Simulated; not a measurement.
# Timings for SnBr2: PBE and r²SCAN

The system is a crystal of composition SnBr2. A run at the r²SCAN level (12 atoms, 8×2×4 k mesh) finished in 2.3 min, on 4 threads of an Intel Xeon Platinum 8375C (Ice Lake). Every run below took under five minutes.

Cell: 12 atoms, space group P2_1/c, edges of 4.382, 13.577 and 8.906 Å, angles of 90°, 113° and 90°, 40.63 Å³ per atom. Single points with forces and stress, computed with an electronic-structure code. Settings: no spin polarisation. Each run used 4 threads of an Intel Xeon Platinum 8375C (Ice Lake).

| Method | Basis | k mesh | Gap (eV) | Pressure (GPa) | Largest force (eV/Å) | Wall time | Notes |
| --- | --- | --- | --- | --- | --- | --- | --- |
| PBE | PAW, 420 eV | 4×2×2 | 2.23 | 0.0 | 0.007 | 5.7 s |  |
| r²SCAN | PAW, 500 eV | 8×2×4 | 2.51 | −0.7 | 0.146 | 2.3 min | also bands on a path, DOS, populations and fields on a grid |

No ratio is drawn from the two times, since the runs differ in settings.

The r²SCAN run was launched with `dft run input.yaml --threads 4 --pin off --max-ram 8192MiB --backend cpu --events-out ev --progress --plain --runs-dir out`.

Each time is the wall time of a single run on a host shared with other jobs, which makes it rough. The program was a development build of December 2026, and later builds may differ in speed. Gaps are read on the k mesh, which can miss the band edges. Results belong to these settings; their convergence is not shown here.
